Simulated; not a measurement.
# Timings for Si3H2ClF: MP2 and CCSD(T)

Si3H2ClF has 7 atoms, and is taken here with a charge of +1 and with spin multiplicity 2. A run at the CCSD(T)/def2-SVP level (96 basis functions) took 14 s, on 2 threads of an Intel Xeon Platinum 8259CL (Cascade Lake). Every run below took under a minute.

Neighbour distances: Si–Cl 2.02 Å, Si–Si 2.21 to 2.46 Å, Si–F 1.59 Å, Si–H 1.48 to 1.72 Å. Single points, run with an electronic-structure code. Settings: unrestricted. Each run used 2 threads of an Intel Xeon Platinum 8259CL (Cascade Lake).
- MP2 (def2-TZVPP, 227 functions; 21 frozen orbitals): 16 s; energy −1427.48687 hartree, correlation energy −0.74698 hartree
- CCSD(T) (def2-SVP, 96 functions; 21 frozen orbitals): 14 s; energy −1426.76809 hartree, correlation energy −0.63814 hartree

No ratio is drawn from the two times, since the runs differ in settings.

The CCSD(T)/def2-SVP run was launched with `dft run input.yaml --threads 2 --pin off --max-ram 4350MiB --events-out events.jsonl --progress --plain --runs-dir runs`.

Times are wall-clock times, each measured once on a shared host, where other jobs can slow it. The program was a development build of December 2026, and later builds may differ in speed. Unless noted, its times include a search for a lower state from other starts. The results hold for the settings shown, and need not be converged.
